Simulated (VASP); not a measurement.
# How long does HSE06 take for InAlN2?

The system is an interface cell of composition InAlN2. A run at the HSE06 level (4 atoms, 4×4×2 k mesh) finished in 8.3 min in VASP, with 1 MPI rank on an Intel Xeon Platinum 8481C (Sapphire Rapids). Every run below took under ten minutes.

Cell: 4 atoms, edges of 3.114, 3.114 and 5.623 Å, angles of 90°, 90° and 120°. Single points with forces and stress, run with VASP 6.6.1. Settings: plane waves to 520 eV with PAW (Al, In_d, N); no spin polarisation. Hardware for each run: 1 MPI rank on an Intel Xeon Platinum 8481C (Sapphire Rapids).
- PBEsol (6×6×4 mesh): 14 s; gap 0.50 eV, largest force 0.021 eV/Å
- HSE06 (4×4×2 mesh): 8.3 min; gap 1.67 eV, largest force 0.229 eV/Å

No cost ratio is given, since the runs differ in settings. The time of HSE06 includes a first step with PBE, which took 10 s.

Each step of the HSE06 run was launched with `mpirun -np 1 vasp_std > vasp.out`.

Each time is the wall time of a single run on a shared host, where other jobs can slow it. Gaps lie between the cell's highest filled and lowest empty level on the k mesh. Results belong to these settings; their convergence is not shown here.
